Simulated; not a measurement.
# What PBE and RPA@PBE cost for HfF3

HfF3 has 4 atoms, and is taken here with a charge of +1 and with spin multiplicity 3, which need not be its ground state. A run at the RPA@PBE/def2-SVP level (74 basis functions) needed 16 s, on 1 thread of an AMD EPYC 7R13 (Zen 3).

Neighbour distances: Hf–F 1.91 to 2.13 Å. Single points, computed with an electronic-structure code. Settings: def2-SVP (74 functions); unrestricted; core potential. Each run used 1 thread of an AMD EPYC 7R13 (Zen 3).

| Method | Energy (hartree) | Correlation energy (hartree) | Wall time | Notes |
| --- | --- | --- | --- | --- |
| PBE | −346.77029 | – | 11 s |  |
| r²SCAN | −346.92138 | – | 24 s |  |
| HF | −345.28494 | – | 8.0 s |  |
| B3LYP | −347.03205 | – | 5.5 s |  |
| PBE0 | −346.71472 | – | 7.0 s |  |
| ωB97M-V | −346.85745 | – | 31 s |  |
| B2PLYP | −346.62926 | – | 14 s | 7 frozen orbitals |
| RPA@PBE | −346.17325 | −0.96578 | 16 s | 7 frozen orbitals |

No ratio to PBE is drawn for the higher levels, because of searches for a lower state. A busy host probably lengthened the run of B2PLYP.

The RPA@PBE run was launched with `dft run in.yaml --threads 1 --pin off --events-out ev --progress --plain --max-ram 2816MiB --backend cpu`.

Times are wall-clock times, each measured once on a host shared with other jobs, which makes it rough. The program was a development build of December 2026, and later builds may differ in speed. Unless noted, its times include a search for a lower state from other starts. Results belong to these settings; their convergence is not shown here.
